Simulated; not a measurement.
# Timings for Zn2Te2: PBE, CCSD(T) and more

Zn2Te2 has 4 atoms, and is taken here with a charge of −1 and with spin multiplicity 2. A run at the CCSD(T)/def2-SVPD level (138 basis functions) needed 2.0 min, on 4 threads of an Arm Neoverse V2, building on an earlier run.

Neighbour distances: Te–Te 2.84 Å, Zn–Te 2.85 to 2.86 Å. Single points, computed with an electronic-structure code. Settings: unrestricted. Each run used 4 threads of an Arm Neoverse V2.

| Method | Basis | Energy (hartree) | Correlation energy (hartree) | Wall time | Notes |
| --- | --- | --- | --- | --- | --- |
| PBE-D4 | def2-TZVPD (220 functions) | −4094.45152 | – | 7.0 s | no search from other starts; core potential; started from an earlier run |
| r²SCAN-D4 | def2-TZVPD (220 functions) | −4095.16252 | – | 17 s | no search from other starts; core potential; started from an earlier run |
| HF | STO-3G (90 functions) | −16609.09716 | – | 24 s | no search from other starts |
| LC-ωPBE | def2-TZVPD (220 functions) | −4094.54410 | – | 23 s | no search from other starts; core potential; started from an earlier run |
| PBE0-D4 | def2-TZVPD (220 functions) | −4094.51230 | – | 15 s | no search from other starts; core potential; started from an earlier run; also forces |
| ωB97X-V | def2-TZVPD (220 functions) | −4094.58333 | – | 29 s | no search from other starts; core potential; started from an earlier run |
| B2GP-PLYP | def2-mTZVPP (138 functions) | −4093.48634 | – | 67 s | 18 frozen orbitals; core potential; also forces |
| MP2 | def2-TZVPD (220 functions) | −4091.48534 | −1.76814 | 14 s | 26 frozen orbitals; no search from other starts; core potential; started from an earlier run |
| RPA@PBE | def2-TZVPD (220 functions) | −4091.82685 | −2.21136 | 15 s | 26 frozen orbitals; no search from other starts; core potential; started from an earlier run |
| CCSD(T) | def2-SVPD (138 functions) | −4090.07791 | −0.86164 | 2.0 min | 26 frozen orbitals; no search from other starts; core potential; started from an earlier run |

No ratio to PBE-D4/def2-TZVPD is drawn for the higher levels, because of different settings or a start from an earlier run. The highest filled level lies above zero in at least one run, where the extra charge is then held only by the finite basis. ⟨S²⟩ of the unrestricted determinant reaches 3.76, against 0.75 for a pure spin state.

The CCSD(T)/def2-SVPD run was launched with `dft run in.yaml --threads 4 --pin off --events-out ev --progress --plain --max-ram 4787MiB`.

Times are wall-clock times, each measured once on a host shared with other jobs, which makes it rough. The program was a development build of December 2026, and later builds may differ in speed. Unless noted, its times include a search for a lower state from other starts. The results hold for the settings shown, and need not be converged.
